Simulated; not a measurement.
# What LDA and CCSD(T) cost for C3H2FN

C3H2FN has 7 atoms, and is taken here as neutral and with spin multiplicity 1. A run at the CCSD(T)/def2-TZVPP level (183 basis functions) needed 78 s, on 2 threads of an Arm Neoverse V1.

Neighbour distances: C–F 1.31 Å, C–N 1.26 to 1.46 Å, C–C 1.38 to 1.51 Å, C–H 1.09 Å. Single points, computed with an electronic-structure code. Each run used 2 threads of an Arm Neoverse V1.

| Method | Basis | Energy (hartree) | Correlation energy (hartree) | HOMO–LUMO gap (eV) | Dipole (D) | Wall time | Notes |
| --- | --- | --- | --- | --- | --- | --- | --- |
| LDA | def2-TZVPP (183 functions) | −267.89766 | – | 2.29 | – | 1.1 s |  |
| BLYP-D4 | def2-TZVPP (183 functions) | −269.98594 | – | 2.47 | – | 1.9 s |  |
| B97M-V | def2-TZVPP (183 functions) | −269.99060 | – | 3.17 | – | 8.5 s |  |
| r²SCAN-D4 | def2-TZVPP (183 functions) | −269.89055 | – | 2.92 | 1.83 | 4.9 s | also forces |
| HSE06-D4 | def2-TZVPP (183 functions) | −269.71677 | – | 4.02 | – | 3.0 s |  |
| PBE0-D4 | def2-TZVPP (183 functions) | −269.72954 | – | 4.81 | – | 2.6 s |  |
| r²SCAN0-D4 | def2-TZVPP (183 functions) | −269.84348 | – | 5.14 | – | 4.7 s |  |
| B2PLYP | def2-TZVPP (183 functions) | −269.82802 | – | – | – | 6.0 s | 5 frozen orbitals |
| MP2 | def2-QZVPP (345 functions) | −269.52717 | −0.96393 | – | – | 19 s | 5 frozen orbitals |
| RPA@PBE | def2-TZVPP (183 functions) | −269.89676 | −1.41509 | – | – | 5.5 s | 5 frozen orbitals |
| CCSD(T) | def2-TZVPP (183 functions) | −269.50997 | −0.95833 | – | – | 78 s | 5 frozen orbitals |

With matching settings and hardware, B2PLYP/def2-TZVPP took about 5.2 times as long as LDA/def2-TZVPP, RPA@PBE/def2-TZVPP about 4.8 times and CCSD(T)/def2-TZVPP about 67 times. No ratio to LDA/def2-TZVPP is drawn for r²SCAN-D4/def2-TZVPP or MP2/def2-QZVPP, since the runs differ in settings.

The CCSD(T)/def2-TZVPP run was launched with `dft run in.yaml --threads 2 --pin off --events-out ev --progress --plain --max-ram 4352MiB`.

Each time is the wall time of a single run on a host shared with other jobs, which makes it rough. The program was a development build of December 2026, and later builds may differ in speed. Unless noted, its times include a search for a lower state from other starts. The results hold for the settings shown, and need not be converged.
